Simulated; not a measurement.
# C4H8Cl2N2O2W at 5 levels of theory: results, times and hardware

C4H8Cl2N2O2W has 19 atoms, and is taken here as neutral and with spin multiplicity 1. A run at the RPA@PBE/def2-SVP level (220 basis functions) finished in 16 s, on 4 threads of an Arm Neoverse V2, building on an earlier run.

Neighbour distances include: W–Cl 2.37 Å, W–O 1.73 Å, W–N 2.42 Å, C–N 1.29 to 1.44 Å. Single points, computed with an electronic-structure code. Settings: no search from other starts; core potential; started from an earlier run. Each one ran with 4 threads of an Arm Neoverse V2.
- PBE-D4 (def2-SVP, 220 functions): 5.5 s; energy −1403.53137 hartree, HOMO–LUMO gap 2.34 eV
- r²SCAN-D4 (def2-TZVP, 410 functions): 21 s; energy −1404.88618 hartree, HOMO–LUMO gap 2.72 eV
- PBE0-D4 (def2-SVP, 220 functions): 9.5 s; energy −1403.53505 hartree, HOMO–LUMO gap 4.60 eV
- MP2 (def2-SVP, 220 functions; 18 frozen orbitals): 8.5 s; energy −1401.61755 hartree, correlation energy −1.95672 hartree
- RPA@PBE (def2-SVP, 220 functions; 18 frozen orbitals): 16 s; energy −1402.41543 hartree, correlation energy −2.88752 hartree

No ratio to PBE-D4/def2-SVP is drawn for the higher levels, because of different settings or a start from an earlier run.

The RPA@PBE/def2-SVP run was launched with `dft run in.yaml --threads 4 --pin off --events-out ev --progress --plain --max-ram 6963MiB`.

Each time is the wall time of a single run on a shared host, where other jobs can slow it. The times of the program are those of a development build of December 2026. The results hold for the settings shown, and need not be converged.
